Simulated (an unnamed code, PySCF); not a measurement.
# C3H3FO2 at 3 levels of theory: results, times and hardware

C3H3FO2 (SMILES O=COC=CF) has 9 atoms, and is taken here as neutral and with spin multiplicity 1.

Neighbour distances: C–F 1.34 Å, C–O 1.19 to 1.37 Å, C–C 1.33 Å, C–H 1.08 to 1.10 Å. Single points, computed with the unnamed code. Each run used 2 threads of an Arm Neoverse V1.
- r²SCAN-D4 (def2-SVP, 99 functions; no search from other starts): 1.5 s; energy −365.91122 hartree
- HF (STO-3G, 33 functions): 0.14 s; energy −359.60356 hartree

No ratio is drawn from the two times, since the runs differ in settings.

Another geometry was used too. Neighbour distances: C–F 1.34 Å, C–O 1.19 to 1.37 Å, C–C 1.32 Å, C–H 1.08 to 1.10 Å. TDDFT calculation with polarisability, computed with PySCF 2.14.0 (with in-house routines). Settings: def2-SVPD (153 functions); density fitting; PBE0 (6 singlets and 2 triplets). Result: lowest singlet excitation 5.81 eV, HOMO–LUMO gap 6.79 eV.

The r²SCAN-D4/def2-SVP run was launched with `dft run input.yaml --threads 2 --pin off --max-ram 4350MiB --events-out events.jsonl --progress --plain --runs-dir runs`.

Each time is the wall time of a single run on a shared host, where other jobs can slow it. The times of the unnamed code are those of a development build of December 2026. Unless noted, its times include a search for a lower state from other starts. Results belong to these settings; their convergence is not shown here.
